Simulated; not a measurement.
MgIn2Se3I2: results and run times by method

The system is an interface cell of composition MgIn2Se3I2. A run at the HSE06 level (8 atoms, 6×6×1 k mesh) took 4.4 min, on 2 threads of an Arm Neoverse V2.

Cell: 8 atoms, edges of 4.088, 4.088 and 28.350 Å, angles of 90°, 90° and 120°. Single points, run with an electronic-structure code. Hardware for each run: 2 threads of an Arm Neoverse V2.

Method   Basis                           k mesh   Gap (eV)  Largest force (eV/Å)  Wall time  Notes
PBE+SOC  fully relativistic PAW, 420 eV  12×12×1  0.87      0.109                 5.3 min    noncollinear spin; also forces
HSE06    PAW (an earlier set), 420 eV    6×6×1    1.57      –                     4.4 min    no spin polarisation; also fields on a grid

No cost ratio is given, since the runs differ in settings.

The HSE06 run was launched with:
    dft run input.yaml --threads 2 --pin off --max-ram 5120MiB --backend cpu --events-out ev --progress --plain --runs-dir out

Each time is the wall time of a single run on a host shared with other jobs, which makes it rough. The program was a development build of December 2026, and later builds may differ in speed. With spin, its times can include a search for a lower state. Gaps lie between the cell's highest filled and lowest empty level on the k mesh. Results belong to these settings; their convergence is not shown here.
